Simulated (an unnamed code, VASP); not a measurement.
Timings for YRh2C2: r²SCAN

The system is a crystal of composition YRh2C2. A relaxation of cell and atoms at the r²SCAN level (5 atoms, 14×14×14 k mesh) finished in 3.4 min in the unnamed code, on 1 thread of an Arm Neoverse V2.

Starting cell: 5 atoms, space group I4/mmm, edges of 5.690 Å, angles of 142.8°, 142.8° and 53.7°, 13.41 Å³ per atom. Relaxation of cell and atoms, run with the unnamed code. Settings: plane waves to 500 eV with PAW; a 14×14×14 k mesh; no spin polarisation. r²SCAN took 3.4 min on 1 thread of an Arm Neoverse V2. Result: relaxed volume 13.39 Å³/atom, no gap.

Starting cell: 5 atoms, space group I4/mmm, edges of 5.260 Å, angles of 138.7°, 138.7° and 59.8°, 12.53 Å³ per atom. Relaxation of cell and atoms, computed with VASP 6.6.1. Settings: plane waves to 600 eV with PAW (C, Rh_pv, Y_sv); a 14×14×14 k mesh; no spin polarisation; PBE. Result: relaxed volume 13.52 Å³/atom, no gap.

The r²SCAN run was launched with:
    dft run input.yaml --threads 1 --pin off --max-ram 2560MiB --backend cpu --events-out ev --progress --plain --runs-dir out

Each time is the wall time of a single run on a shared host, where other jobs can slow it. The times of the unnamed code are those of a development build of December 2026. Results belong to these settings; their convergence is not shown here.
